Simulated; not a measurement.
# Timings for CH6BClNSb: B3LYP5 and r²SCAN50

CH6BClNSb has 11 atoms, and is taken here with a charge of −1 and with spin multiplicity 2. A run at the r²SCAN50-D3(BJ)-ATM/def2-mTZVPP level (155 basis functions) needed 11 s, on 4 threads of an Arm Neoverse V2.

Neighbour distances include: Sb–N 2.05 Å, B–Sb 2.25 Å, B–Cl 1.76 Å, B–C 1.55 Å. Single point with forces, computed with an electronic-structure code. Settings: def2-mTZVPP (155 functions); unrestricted; core potential. r²SCAN50-D3(BJ)-ATM took 11 s on 4 threads of an Arm Neoverse V2. Result: energy −821.76110 hartree.

Another geometry was used too. Neighbour distances include: Sb–N 2.17 Å, B–Sb 2.15 Å, B–Cl 1.82 Å, B–C 1.40 Å. The geometry need not be a minimum. Single point, run with an electronic-structure code. Settings: def2-mTZVPP (155 functions); unrestricted; core potential. B3LYP5 took 6.0 s on 4 threads of an Arm Neoverse V2. Result: energy −821.63474 hartree.

The r²SCAN50-D3(BJ)-ATM run was launched with `dft run in.yaml --threads 4 --pin off --events-out ev --progress --plain --max-ram 10444MiB`.

Times are wall-clock times, each measured once on a shared host, where other jobs can slow it. The times of the program are those of a development build of December 2026. Unless noted, its times include a search for a lower state from other starts. Results belong to these settings; their convergence is not shown here.
